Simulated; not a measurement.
Timings for CH7ClSSi2: PBE, CCSD(T) and more

CH7ClSSi2 (SMILES [SiH3]SC[SiH2]Cl) has 12 atoms, and is taken here as neutral and with spin multiplicity 1. A run at the CCSD(T)/def2-TZVPP level (297 basis functions) needed 3.3 min, on 4 threads of an Intel Xeon Platinum 8375C (Ice Lake).

Neighbour distances include: Si–Cl 2.06 Å, Si–S 2.14 Å, C–S 1.82 Å, Si–C 1.87 Å. Single points, run with an electronic-structure code. Each one ran with 4 threads of an Intel Xeon Platinum 8375C (Ice Lake).

Method     Basis                       Energy (hartree)  Correlation energy (hartree)  HOMO–LUMO gap (eV)  Dipole (D)  Wall time  Notes
PBE-D4     def2-TZVPP (297 functions)  −1479.10874       –                             4.74                1.47        4.0 s      also forces
r²SCAN-D4  def2-TZVPP (297 functions)  −1479.68992       –                             5.26                1.53        6.5 s      also forces
B3LYP-D4   def2-TZVPP (297 functions)  −1479.92317       –                             6.40                1.49        8.0 s      also forces
PBE0-D4    def2-TZVPP (297 functions)  −1479.24771       –                             6.83                –           6.0 s
ωB97X-V    def2-TZVPP (297 functions)  −1479.59590       –                             11.24               –           12 s
B2PLYP     def2-TZVPP (297 functions)  −1479.28124       –                             –                   –           12 s       21 frozen orbitals
MP2        def2-QZVPP (547 functions)  −1477.87595       −0.85715                      –                   –           41 s       21 frozen orbitals
CCSD(T)    def2-TZVPP (297 functions)  −1477.87773       −0.90292                      –                   –           3.3 min    21 frozen orbitals

At the same numerical settings on the same kind of machine, r²SCAN-D4/def2-TZVPP took about 1.6 times as long as PBE-D4/def2-TZVPP, and B3LYP-D4/def2-TZVPP about 2.0 times. No ratio to PBE-D4/def2-TZVPP is drawn for the other higher levels, since the runs differ in settings.

The CCSD(T)/def2-TZVPP run was launched with:
    dft run in.yaml --threads 4 --pin off --events-out ev --progress --plain --max-ram 10444MiB

Times are wall-clock times, each measured once on a shared host, where other jobs can slow it. The program was a development build of December 2026, and later builds may differ in speed. Unless noted, its times include a search for a lower state from other starts. The results hold for the settings shown, and need not be converged.
